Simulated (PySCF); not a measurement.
What PBE and B3LYP cost for BSiNH6S

BSiNH6S (SMILES NBS[SiH3]) has 10 atoms, and is taken here as neutral and with spin multiplicity 1. An NMR calculation at the B3LYP/pcSseg-2 level (242 basis functions) needed 21 s in PySCF, on 1 thread of an AMD EPYC 7R43 (Zen 3). Every run below took under five minutes.

Neighbour distances include: Si–S 2.14 Å, B–S 1.81 Å, B–N 1.38 Å, Si–H 1.45 to 1.46 Å. Single points, computed with PySCF 2.14.0.

Method   Basis                    Energy (hartree)  Correlation energy (hartree)  HOMO–LUMO gap (eV)  Dipole (D)  Wall time  Hardware                                                Notes
BLYP     pc-1 (94 functions)      −770.92081        –                             5.31                1.70        8.4 s      1 thread, AMD EPYC 9R45 (Zen 5)
HF       def2-SVP (94 functions)  −768.90644        –                             13.78               1.67        21 s       1 thread, Intel Xeon at 2.5 GHz (Skylake/Cascade Lake)  also forces
B3LYP    6-31G* (80 functions)    −770.98198        –                             6.89                1.74        86 s       1 thread, Intel Xeon at 2.5 GHz (Skylake/Cascade Lake)  Cartesian functions; also forces
PBE0     def2-SVP (94 functions)  −770.33933        –                             7.47                1.76        1.8 min    1 thread, Intel Xeon at 2.5 GHz (Skylake/Cascade Lake)  also forces
CCSD(T)  3-21G (56 functions)     −765.52607        −0.31747                      –                   –           13 s       1 thread, Intel Xeon at 2.5 GHz (Skylake/Cascade Lake)  12 frozen orbitals

No ratio to BLYP/pc-1 is drawn for B3LYP/6-31G*, PBE0/def2-SVP or CCSD(T)/3-21G, since the runs differ in hardware and settings. A busy host probably lengthened the runs of PBE0/def2-SVP and CCSD(T)/3-21G.

Another geometry was used too. Neighbour distances include: Si–S 2.15 Å, B–S 1.83 Å, B–N 1.39 Å, Si–H 1.49 Å. NMR calculations, run with PySCF 2.14.0 (with in-house routines). Settings: pcSseg-2 (242 functions); density fitting. Each one ran with 1 thread of an AMD EPYC 7R43 (Zen 3).

Method  Mean H shielding (ppm)  HOMO–LUMO gap (eV)  Wall time
PBE     26.51                   5.17                33 s
B3LYP   26.88                   6.81                21 s

At the same numerical settings on the same kind of machine, B3LYP took about 0.62 times as long as PBE. A ratio under one can come from fewer iterations or a quieter host.

The CCSD(T)/3-21G run was launched with:
    OMP_NUM_THREADS=1 python run.py

Times are wall-clock times, each measured once on a shared host, where other jobs can slow it. Results belong to these settings; their convergence is not shown here.
